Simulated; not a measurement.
# C6H4OS at 3 levels of theory: results, times and hardware

C6H4OS (SMILES O=C=Cc1cccs1) has 12 atoms, and is taken here as neutral and with spin multiplicity 1. A run at the CCSD(T)/def2-SVP level (136 basis functions) finished in 6.3 s, on 4 threads of an Intel Xeon 6975P-C (Granite Rapids).

Neighbour distances: C–S 1.74 to 1.75 Å, C–O 1.17 Å, C–C 1.33 to 1.46 Å, C–H 1.10 Å. Single points, run with an electronic-structure code. Each run used 4 threads of an Intel Xeon 6975P-C (Granite Rapids).

| Method | Basis | Energy (hartree) | Correlation energy (hartree) | Wall time | Notes |
| --- | --- | --- | --- | --- | --- |
| MP2 | def2-TZVPP (315 functions) | −703.33815 | −1.33793 | 4.8 s | 12 frozen orbitals |
| CCSD(T) | def2-SVP (136 functions) | −702.68713 | −1.17359 | 6.3 s | 12 frozen orbitals |

No ratio is drawn from the two times, since the runs differ in settings.

Another geometry was used too. Neighbour distances: C–S 1.72 to 1.74 Å, C–O 1.16 Å, C–C 1.30 to 1.44 Å, C–H 1.07 to 1.08 Å. Single point, run with an electronic-structure code. Settings: def2-SVP (136 functions); no search from other starts. r²SCAN-D4 took 0.82 s on 4 threads of an Intel Xeon 6975P-C (Granite Rapids). Result: energy −703.87235 hartree.

The CCSD(T)/def2-SVP run was launched with `dft run input.yaml --threads 4 --pin off --max-ram 7830MiB --events-out events.jsonl --progress --plain --runs-dir runs`.

Each time is the wall time of a single run on a host shared with other jobs, which makes it rough. The times of the program are those of a development build of December 2026. Unless noted, its times include a search for a lower state from other starts. The results hold for the settings shown, and need not be converged.
